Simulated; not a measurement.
# The cost of calculations on CHBNaS

CHBNaS (SMILES [S][B]1[CH+][Na-]1) has 5 atoms, and is taken here as neutral and with spin multiplicity 2. A run at the r²SCAN-D4/def2-SVP level (66 basis functions) needed 4.5 s, on 1 thread of an Arm Neoverse V1. Every run below took under ten seconds.

Neighbour distances include: B–S 1.68 Å, Na–C 2.30 Å, Na–B 2.70 Å, B–C 1.40 Å. Single points, computed with an electronic-structure code. Settings: unrestricted. Each run used 1 thread of an Arm Neoverse V1.

| Method | Basis | Energy (hartree) | Wall time | Notes |
| --- | --- | --- | --- | --- |
| r²SCAN-D4 | def2-SVP (66 functions) | −623.69743 | 4.5 s | no search from other starts |
| HF | STO-3G (29 functions) | −615.32441 | 0.39 s |  |

No cost ratio is given, since the runs differ in settings. ⟨S²⟩ of the unrestricted determinant reaches 0.91, against 0.75 for a pure spin state.

The r²SCAN-D4/def2-SVP run was launched with `dft run input.yaml --threads 1 --pin off --max-ram 2610MiB --events-out events.jsonl --progress --plain --runs-dir runs`.

Each time is the wall time of a single run on a host shared with other jobs, which makes it rough. The program was a development build of December 2026, and later builds may differ in speed. Unless noted, its times include a search for a lower state from other starts. Results belong to these settings; their convergence is not shown here.
